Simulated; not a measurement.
# How long does PBE0 take for BiF3?

The system is a crystal of composition BiF3. A run at the PBE0 level (16 atoms, 4×2×4 k mesh) needed 88 s, on 6 threads of an Intel Xeon Platinum 8488C (Sapphire Rapids).

Starting cell: 16 atoms, space group Pnma, edges of 6.548, 7.068 and 4.675 Å, angles of 90°, 13.52 Å³ per atom. Relaxations of cell and atoms, computed with an electronic-structure code. Further output: fields on a grid. Settings: a 4×4×6 k mesh; no spin polarisation. Hardware for each run: 8 threads of an Intel Xeon 6975P-C (Granite Rapids).

| Method | Basis | Relaxed volume (Å³/atom) | Gap (eV) | Wall time |
| --- | --- | --- | --- | --- |
| LDA | PAW (an earlier set), 420 eV | 12.80 | 5.11 | 50 s |
| PBE | PAW (an earlier set), 420 eV | 14.98 | 4.63 | 93 s |
| r²SCAN | PAW (an earlier set), 500 eV | 13.90 | 5.33 | 94 s |

No ratio to PBE is drawn for r²SCAN, since the runs differ in settings.

Another cell: 16 atoms, space group Pnma, edges of 6.555, 7.053 and 4.810 Å, angles of 90°, 13.90 Å³ per atom. Single point with forces, stress, DOS, Bader charges, populations and fields on a grid, run with an electronic-structure code. Settings: plane waves to 420 eV with PAW (an earlier set); a 4×2×4 k mesh; no spin polarisation. PBE0 took 88 s on 6 threads of an Intel Xeon Platinum 8488C (Sapphire Rapids). Result: gap 6.93 eV, pressure 0.4 GPa, largest force 0.097 eV/Å.

The PBE0 run was launched with `dft run input.yaml --threads 6 --pin off --max-ram 14336MiB --backend cpu --events-out ev --progress --plain --runs-dir out`.

Each time is the wall time of a single run on a shared host, where other jobs can slow it. The program was a development build of December 2026, and later builds may differ in speed. Gaps are read on the k mesh, which can miss the band edges. The results hold for the settings shown, and need not be converged.
